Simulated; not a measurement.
InSiNH5OCl at 11 levels of theory: results, times and hardware

InSiNH5OCl (SMILES [NH2][In]([Cl])[O][SiH3]) has 10 atoms, and is taken here as neutral and with spin multiplicity 1. A run at the CCSD(T)/def2-TZVPP level (266 basis functions) needed 6.0 min, on 4 threads of an Arm Neoverse V1. Every run below took under ten minutes.

Neighbour distances include: In–Cl 2.31 Å, In–O 1.97 Å, In–N 2.00 Å, Si–O 1.63 Å. Single points, computed with an electronic-structure code. Settings: core potential. Hardware for each run: 4 threads of an Arm Neoverse V1.

Method     Basis                       Energy (hartree)  Correlation energy (hartree)  HOMO–LUMO gap (eV)  Dipole (D)  Wall time  Notes
LDA        def2-TZVPP (266 functions)  −1069.02733       –                             3.70                –           1.6 s
revPBE-D4  def2-TZVPP (266 functions)  −1072.88608       –                             3.86                –           2.7 s
B97M-V     def2-TZVPP (266 functions)  −1072.78718       –                             4.26                –           12 s
r²SCAN-D4  def2-TZVPP (266 functions)  −1072.95998       –                             4.34                3.02        6.5 s      also forces
BHLYP-D4   def2-TZVPP (266 functions)  −1072.87608       –                             8.23                –           4.8 s
HSE06-D4   def2-TZVPP (266 functions)  −1072.57222       –                             5.32                –           4.7 s
PBE0-D4    def2-TZVPP (266 functions)  −1072.59453       –                             6.09                –           4.4 s
PBE-QIDH   def2-TZVPP (266 functions)  −1072.20400       –                             –                   –           8.0 s      16 frozen orbitals
MP2        def2-QZVPP (486 functions)  −1071.41017       −1.30138                      –                   –           32 s       16 frozen orbitals
RPA@PBE    def2-TZVPP (266 functions)  −1071.64900       −1.65090                      –                   –           8.5 s      16 frozen orbitals
CCSD(T)    def2-TZVPP (266 functions)  −1071.19886       −1.12077                      –                   –           6.0 min    16 frozen orbitals

With matching settings and hardware, PBE-QIDH/def2-TZVPP took about 5.0 times as long as LDA/def2-TZVPP, RPA@PBE/def2-TZVPP about 5.3 times and CCSD(T)/def2-TZVPP about 220 times. No ratio to LDA/def2-TZVPP is drawn for r²SCAN-D4/def2-TZVPP or MP2/def2-QZVPP, since the runs differ in settings.

The CCSD(T)/def2-TZVPP run was launched with:
    dft run in.yaml --threads 4 --pin off --events-out ev --progress --plain --max-ram 10444MiB

Times are wall-clock times, each measured once on a host shared with other jobs, which makes it rough. The times of the program are those of a development build of December 2026. Unless noted, its times include a search for a lower state from other starts. The results hold for the settings shown, and need not be converged.
